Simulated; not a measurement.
# What PBE and PBE0 cost for La7Al8GeO24

The system is a supercell of composition La7Al8GeO24 with a charge of −1 per cell. A run at the PBE0 level (40 atoms, 1×1×1 shifted k mesh) finished in 51 s, on 8 threads of an Arm Neoverse V2, building on an earlier run.

Cell: 40 atoms, edges of 5.395, 10.789 and 10.789 Å, angles of 60.2°, 11.16 Å³ per atom. Single points with forces, run with an electronic-structure code. Settings: plane waves to 420 eV with PAW (an earlier set); a 1×1×1 shifted k mesh; no spin polarisation. Each run used 8 threads of an Arm Neoverse V2.
- PBE: 4.5 s; gap 3.92 eV, largest force 1.328 eV/Å
- PBE0 (started from an earlier run): 51 s; gap 6.28 eV, largest force 1.430 eV/Å

No cost ratio is given, since the runs differ in settings. The gap is 2.36 eV wider with PBE0 than with PBE. At one k point in this cell, the results of PBE0 may be off. The forces show that the atoms are well away from equilibrium.

The PBE0 run was launched with `dft run input.yaml --threads 8 --pin off --max-ram 18841MiB --backend cpu --events-out ev --progress --plain --runs-dir out`.

Times are wall-clock times, each measured once on a host shared with other jobs, which makes it rough. The program was a development build of December 2026, and later builds may differ in speed. Gaps lie between the cell's highest filled and lowest empty level on the k mesh. The 1×1×1 mesh is coarse, and a denser one would cost more. Results belong to these settings; their convergence is not shown here.
